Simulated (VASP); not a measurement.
# What PBE and r²SCAN cost for CsLi26F27

The system is a supercell of composition CsLi26F27. A run at the r²SCAN level (54 atoms, 3×3×3 k mesh) needed 5.4 min in VASP, on one NVIDIA H100 GPU and 4 MPI ranks on an AMD EPYC 7R13 (Zen 3).

Cell: 54 atoms, edges of 8.545 Å, angles of 60°, 8.17 Å³ per atom. Single points with forces and stress, run with VASP 6.6.1. Settings: a 3×3×3 k mesh; no spin polarisation.

| Method | Basis | Gap (eV) | Pressure (GPa) | Largest force (eV/Å) | Wall time | Hardware | Notes |
| --- | --- | --- | --- | --- | --- | --- | --- |
| PBE | PAW (Cs_sv, F, Li_sv), 520 eV | 8.01 | – | 0.052 | 10 min | 1 MPI rank, Intel Xeon Platinum 8259CL (Cascade Lake) |  |
| r²SCAN | PAW (Cs_sv, F, Li_sv), 720 eV | 9.11 | 5.9 | 0.211 | 5.4 min | 1 × NVIDIA H100 + 4 MPI ranks, AMD EPYC 7R13 (Zen 3) | also field gradients |

No cost ratio is given, since the runs differ in hardware and settings. The time of r²SCAN includes a first step with PBE, which took 1.7 min. A busy host probably lengthened the run of r²SCAN.

Each step of the r²SCAN run was launched with `mpirun -np 4 vasp_std > vasp.out`.

Times are wall-clock times, each measured once on a host shared with other jobs, which makes it rough. Other jobs may have used the GPU too. Gaps lie between the cell's highest filled and lowest empty level on the k mesh. Results belong to these settings; their convergence is not shown here.
